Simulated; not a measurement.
# LiC4 at 2 levels of theory: results, times and hardware

The system is a crystal of composition LiC4. A run at the r²SCAN level (5 atoms, 14×10×10 k mesh) needed 87 s, on 1 thread of an Arm Neoverse V2.

Cell: 5 atoms, space group Pmmm, edges of 2.526, 3.653 and 4.344 Å, angles of 90°, 8.01 Å³ per atom. Single points with forces, stress, bands on a path, DOS, Bader charges, populations and fields on a grid, run with an electronic-structure code. Settings: a 14×10×10 k mesh; no spin polarisation. Each run used 1 thread of an Arm Neoverse V2.
- PBE (plane waves to 420 eV with PAW): 65 s; no gap, pressure 0.0 GPa, largest force 0.003 eV/Å
- r²SCAN (plane waves to 500 eV with PAW): 87 s; no gap, pressure −3.3 GPa, largest force 0.029 eV/Å

No cost ratio is given, since the runs differ in settings.

The r²SCAN run was launched with `dft run input.yaml --threads 1 --pin off --max-ram 2560MiB --backend cpu --events-out ev --progress --plain --runs-dir out`.

Times are wall-clock times, each measured once on a host shared with other jobs, which makes it rough. The program was a development build of December 2026, and later builds may differ in speed. Results belong to these settings; their convergence is not shown here.
